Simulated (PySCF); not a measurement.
# The cost of calculations on C4H6F2O2

C4H6F2O2 (SMILES O=C(O)CCC(F)F) has 14 atoms, and is taken here as neutral and with spin multiplicity 1. An NMR calculation at the PBE0/pcSseg-1 level (166 basis functions) took 20 s in PySCF, on 1 thread of an Arm Neoverse V2. Every run below took under a minute.

Neighbour distances include: C–F 1.36 Å, C–O 1.20 to 1.34 Å, C–C 1.51 to 1.53 Å, O–H 0.97 Å. NMR calculations, run with PySCF 2.14.0 (with in-house routines). Settings: pcSseg-1 (166 functions); density fitting. Hardware for each run: 1 thread of an Arm Neoverse V2.

| Method | Mean C shielding (ppm) | Mean H shielding (ppm) | HOMO–LUMO gap (eV) | Wall time | Notes |
| --- | --- | --- | --- | --- | --- |
| PBE0 | 96.3 | 27.99 | 8.40 | 20 s | also field gradients |
| mPW1PW91 | 95.4 | 28.03 | 8.42 | 19 s |  |

No cost ratio is given, since the runs differ in settings.

Times are wall-clock times, each measured once on a shared host, where other jobs can slow it. The results hold for the settings shown, and need not be converged.
